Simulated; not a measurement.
# Timings for MgBe32Te32: PBEsol and HSE06

The system is a supercell of composition MgBe32Te32 with a charge of +2 per cell. A run at the HSE06 level (65 atoms, 1×1×1 shifted k mesh) needed 23 s, on one NVIDIA GB200 GPU and 8 threads of an Arm Neoverse V2. Every run below took under a minute.

Cell: 65 atoms, edges of 11.209 Å, angles of 90°, 21.67 Å³ per atom. Single point with forces, populations and analysis of states, computed with an electronic-structure code. Settings: plane waves to 420 eV with PAW; a 1×1×1 shifted k mesh; no spin polarisation; symmetry off. HSE06 took 23 s on one NVIDIA GB200 GPU and 8 threads of an Arm Neoverse V2. Result: gap 2.87 eV, largest force 0.073 eV/Å.

Starting cell: 65 atoms, edges of 11.209 Å, angles of 90°, 21.67 Å³ per atom. Its atoms' positions may differ from those above. Relaxation of the atoms, run with an electronic-structure code. Further output: populations. Settings: plane waves to 420 eV with PAW; a 1×1×1 shifted k mesh; no spin polarisation; symmetry off. PBEsol took 4.2 s on one NVIDIA GB200 GPU and 8 threads of an Arm Neoverse V2. Result: gap 2.08 eV.

The HSE06 run was launched with `dft run in.yaml --threads 8 --pin off --max-ram 118750MiB --runs-dir r --events-out ev --progress --plain --backend cuda --devices 0, --max-vram 170GiB`.

Each time is the wall time of a single run on a host shared with other jobs, which makes it rough. Other jobs may have used the GPU too. The times of the program are those of a development build of December 2026. Gaps lie between the cell's highest filled and lowest empty level on the k mesh. The results hold for the settings shown, and need not be converged.
